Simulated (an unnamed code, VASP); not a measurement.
# Mn2Ga: results and run times by method

The system is a crystal of composition Mn2Ga. A run at the r²SCAN level (6 atoms, 6×6×4 k mesh) finished in 63 s in the unnamed code, on 1 thread of an Arm Neoverse V1.

Starting cell: 6 atoms, space group P6_3/mmc, edges of 2.898, 2.898 and 11.271 Å, angles of 90°, 90° and 120°, 13.66 Å³ per atom. Relaxation of cell and atoms, computed with VASP 6.6.1. Further output: populations. Settings: plane waves to 500 eV with PAW (Ga_d, Mn_pv); a 6×6×2 k mesh; spin-polarised; PBE with 1 MPI rank on an Intel Xeon Platinum 8488C (Sapphire Rapids). Result: relaxed volume 11.98 Å³/atom, no gap.

Another cell: 6 atoms, space group P6_3/mmc, edges of 4.207, 4.207 and 5.098 Å, angles of 90°, 90° and 120°, 13.02 Å³ per atom. Single point with forces, stress and populations, computed with the unnamed code. Settings: plane waves to 500 eV with PAW; a 6×6×4 k mesh; spin-polarised. r²SCAN took 63 s on 1 thread of an Arm Neoverse V1. Result: no gap, pressure 8.1 GPa, net moment 12.43 μB.

The r²SCAN run was launched with `dft run input.yaml --threads 1 --pin off --max-ram 2560MiB --backend cpu --events-out ev --progress --plain --runs-dir out`.

Times are wall-clock times, each measured once on a host shared with other jobs, which makes it rough. The times of the unnamed code are those of a development build of December 2026. Some runs may not have reached the lowest state. The results hold for the settings shown, and need not be converged.
